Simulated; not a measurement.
How long does CCSD(T) take for C4H7BO2?

C4H7BO2 (SMILES C=CC=CB(O)O) has 14 atoms, and is taken here as neutral and with spin multiplicity 1. A run at the CCSD(T)/def2-SVP level (133 basis functions) took 20 s, on 4 threads of an Arm Neoverse V1.

Neighbour distances include: B–O 1.37 Å, C–C 1.35 to 1.45 Å, B–C 1.56 Å, O–H 0.96 Å. Single points, run with an electronic-structure code. Each one ran with 4 threads of an Arm Neoverse V1.

Method   Basis                       Energy (hartree)  Correlation energy (hartree)  Wall time  Notes
MP2      def2-TZVPP (315 functions)  −331.38822        −1.21297                      6.6 s      7 frozen orbitals
CCSD(T)  def2-SVP (133 functions)    −330.85809        −1.06630                      20 s       7 frozen orbitals

No cost ratio is given, since the runs differ in settings.

Another geometry was used too. Neighbour distances include: B–O 1.36 Å, C–C 1.33 to 1.44 Å, B–C 1.57 Å, O–H 0.96 Å. Single point, computed with an electronic-structure code. Settings: def2-SVP (133 functions); no search from other starts. r²SCAN-D4 took 1.5 s on 4 threads of an Arm Neoverse V1. Result: energy −331.57518 hartree.

The CCSD(T)/def2-SVP run was launched with:
    dft run input.yaml --threads 4 --pin off --max-ram 7830MiB --events-out events.jsonl --progress --plain --runs-dir runs

Each time is the wall time of a single run on a host shared with other jobs, which makes it rough. The times of the program are those of a development build of December 2026. Unless noted, its times include a search for a lower state from other starts. The results hold for the settings shown, and need not be converged.
